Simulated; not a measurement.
# C6H7PS: results and run times by method

C6H7PS (SMILES Cc1cc(S)ccp1) has 15 atoms, and is taken here as neutral and with spin multiplicity 1. A run at the CCSD(T)/def2-SVP level (155 basis functions) finished in 32 s, on 2 threads of an Intel Xeon Gold 6455B (Sapphire Rapids). Every run below took under a minute.

Neighbour distances include: C–S 1.78 Å, C–P 1.75 to 1.76 Å, C–C 1.39 to 1.51 Å, S–H 1.35 Å. Single points, computed with an electronic-structure code. Each run used 2 threads of an Intel Xeon Gold 6455B (Sapphire Rapids).
- MP2 (def2-TZVPP, 368 functions; 16 frozen orbitals): 18 s; energy −970.92665 hartree, correlation energy −1.29054 hartree
- CCSD(T) (def2-SVP, 155 functions; 16 frozen orbitals): 32 s; energy −970.28387 hartree, correlation energy −1.15518 hartree

No cost ratio is given, since the runs differ in settings.

Another geometry was used too. Neighbour distances include: C–S 1.77 Å, C–P 1.73 to 1.75 Å, C–C 1.38 to 1.50 Å, S–H 1.33 Å. Single point, run with an electronic-structure code. Settings: def2-SVP (155 functions); no search from other starts. r²SCAN-D4 took 2.2 s on 2 threads of an Intel Xeon Gold 6455B (Sapphire Rapids). Result: energy −971.80027 hartree, HOMO–LUMO gap 3.60 eV.

The CCSD(T)/def2-SVP run was launched with `dft run input.yaml --threads 2 --pin off --max-ram 5220MiB --events-out events.jsonl --progress --plain --runs-dir runs`.

Each time is the wall time of a single run on a host shared with other jobs, which makes it rough. The program was a development build of December 2026, and later builds may differ in speed. Unless noted, its times include a search for a lower state from other starts. Results belong to these settings; their convergence is not shown here.
